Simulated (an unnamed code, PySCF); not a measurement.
# C5H11B: PBE0 and MP2

C5H11B (SMILES CB1CCCC1) has 17 atoms, and is taken here as neutral and with spin multiplicity 1. A run at the MP2/def2-TZVPP level (340 basis functions) took 18 s in the unnamed code, on 4 threads of an Intel Xeon 6975P-C (Granite Rapids).

Neighbour distances: C–C 1.53 to 1.54 Å, B–C 1.57 to 1.58 Å, C–H 1.09 Å. TDDFT calculation with polarisability, computed with PySCF 2.14.0 (with in-house routines). Settings: def2-SVPD (208 functions); density fitting; PBE0 (6 singlets and 2 triplets). Result: lowest singlet excitation 5.84 eV, HOMO–LUMO gap 7.66 eV.

Neighbour distances: C–C 1.53 to 1.54 Å, B–C 1.57 to 1.58 Å, C–H 1.09 Å. Single point, run with the unnamed code. Settings: def2-TZVPP (340 functions). MP2 (6 frozen orbitals) took 18 s on 4 threads of an Intel Xeon 6975P-C (Granite Rapids). Result: energy −221.48219 hartree, correlation energy −0.96126 hartree.

The MP2/def2-TZVPP run was launched with `dft run input.yaml --threads 4 --pin off --max-ram 10800MiB --backend cpu --events-out ev --progress --plain --runs-dir out`.

Times are wall-clock times, each measured once on a host shared with other jobs, which makes it rough. The unnamed code was a development build of December 2026, and later builds may differ in speed. Unless noted, its times include a search for a lower state from other starts. Results belong to these settings; their convergence is not shown here.
